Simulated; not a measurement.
# C4H4BFO at 3 levels of theory: results, times and hardware

C4H4BFO (SMILES OB1C=CC(F)=C1) has 11 atoms, and is taken here as neutral and with spin multiplicity 1. A run at the CCSD(T)/def2-SVP level (118 basis functions) needed 47 s, on 2 threads of an AMD EPYC (Zen 3).

Neighbour distances include: C–F 1.33 Å, B–O 1.35 Å, C–C 1.35 to 1.50 Å, B–C 1.57 to 1.61 Å. Single points, computed with an electronic-structure code. Hardware for each run: 2 threads of an AMD EPYC (Zen 3).

| Method | Basis | Energy (hartree) | Correlation energy (hartree) | Wall time | Notes |
| --- | --- | --- | --- | --- | --- |
| MP2 | def2-TZVPP (273 functions) | −354.13677 | −1.19315 | 26 s | 7 frozen orbitals |
| CCSD(T) | def2-SVP (118 functions) | −353.55865 | −1.02936 | 47 s | 7 frozen orbitals |

No cost ratio is given, since the runs differ in settings.

Another geometry was used too. Neighbour distances include: C–F 1.34 Å, B–O 1.32 Å, C–C 1.33 to 1.48 Å, B–C 1.58 to 1.60 Å. Single point, run with an electronic-structure code. Settings: def2-SVP (118 functions); no search from other starts. r²SCAN-D4 took 4.2 s on 2 threads of an AMD EPYC (Zen 3). Result: energy −354.30296 hartree, HOMO–LUMO gap 2.63 eV.

The CCSD(T)/def2-SVP run was launched with `dft run input.yaml --threads 2 --pin off --max-ram 5220MiB --events-out events.jsonl --progress --plain --runs-dir runs`.

Times are wall-clock times, each measured once on a shared host, where other jobs can slow it. The times of the program are those of a development build of December 2026. Unless noted, its times include a search for a lower state from other starts. Results belong to these settings; their convergence is not shown here.
